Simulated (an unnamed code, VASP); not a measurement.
# Mg6Se6 at 3 levels of theory: results, times and hardware

The system is a slab of composition Mg6Se6. A run at the HSE06 level (12 atoms, 4×4×1 k mesh) needed 15 s in the unnamed code, on one NVIDIA H100 GPU and 4 threads of an AMD EPYC 7R13 (Zen 3).

Cell: 12 atoms, edges of 3.854, 3.854 and 26.624 Å, angles of 90°. Single point with forces, populations and analysis of states, computed with the unnamed code. Settings: plane waves to 420 eV with PAW; a 4×4×1 k mesh; no spin polarisation. HSE06 took 15 s on one NVIDIA H100 GPU and 4 threads of an AMD EPYC 7R13 (Zen 3). Result: gap 2.76 eV, largest force 0.042 eV/Å.

Another structure of this composition, at the start: 12 atoms, edges of 4.206, 5.948 and 24.515 Å, angles of 90°. Relaxation of the atoms, computed with the unnamed code. Settings: plane waves to 500 eV with PAW (an earlier set); a 6×6×1 k mesh; no spin polarisation. r²SCAN took 2.6 min on 4 threads of an Intel Xeon 6975P-C (Granite Rapids). Result: gap 3.37 eV.

Another structure of this composition, at the start: 12 atoms, edges of 3.892, 3.892 and 27.761 Å, angles of 90°. Relaxation of the atoms, computed with VASP 6.6.1. Settings: plane waves to 520 eV with PAW (Mg, Se); a 7×7×1 k mesh; no spin polarisation; PBE, with 8 MPI ranks on an Intel Xeon Platinum 8488C (Sapphire Rapids). Result: gap 2.03 eV.

The HSE06 run was launched with `dft run in.yaml --threads 4 --pin off --max-ram 42750MiB --runs-dir r --events-out ev --progress --plain --backend cuda --devices 0, --max-vram 37GiB`.

Times are wall-clock times, each measured once on a host shared with other jobs, which makes it rough. Other jobs may have used the GPU too. The times of the unnamed code are those of a development build of December 2026. Gaps lie between the cell's highest filled and lowest empty level on the k mesh. The results hold for the settings shown, and need not be converged.
